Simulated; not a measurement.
# Cu3Pb: results and run times by method

The system is a crystal of composition Cu3Pb. A relaxation of cell and atoms at the r²SCAN level (8 atoms, 8×6×8 k mesh) finished in 14 min, on 2 threads of an Arm Neoverse V1.

Starting cell: 8 atoms, space group Pmmn, edges of 4.307, 5.531 and 4.839 Å, angles of 90°, 14.41 Å³ per atom. Relaxation of cell and atoms, computed with an electronic-structure code. Settings: plane waves to 500 eV with PAW; an 8×6×8 k mesh; no spin polarisation. r²SCAN took 14 min on 2 threads of an Arm Neoverse V1. Result: relaxed volume 15.62 Å³/atom, no gap.

Starting cell: 8 atoms, space group Pmmn, edges of 4.275, 5.492 and 4.840 Å, angles of 90°, 14.20 Å³ per atom. Relaxation of cell and atoms, run with an electronic-structure code. Settings: plane waves to 420 eV with PAW; an 8×8×8 k mesh; no spin polarisation. PBEsol took 9.4 min on 2 threads of an Arm Neoverse V2. Result: relaxed volume 15.31 Å³/atom, no gap.

The r²SCAN run was launched with `dft run input.yaml --threads 2 --pin off --max-ram 5120MiB --backend cpu --events-out ev --progress --plain --runs-dir out`.

Times are wall-clock times, each measured once on a host shared with other jobs, which makes it rough. The times of the program are those of a development build of December 2026. Results belong to these settings; their convergence is not shown here.
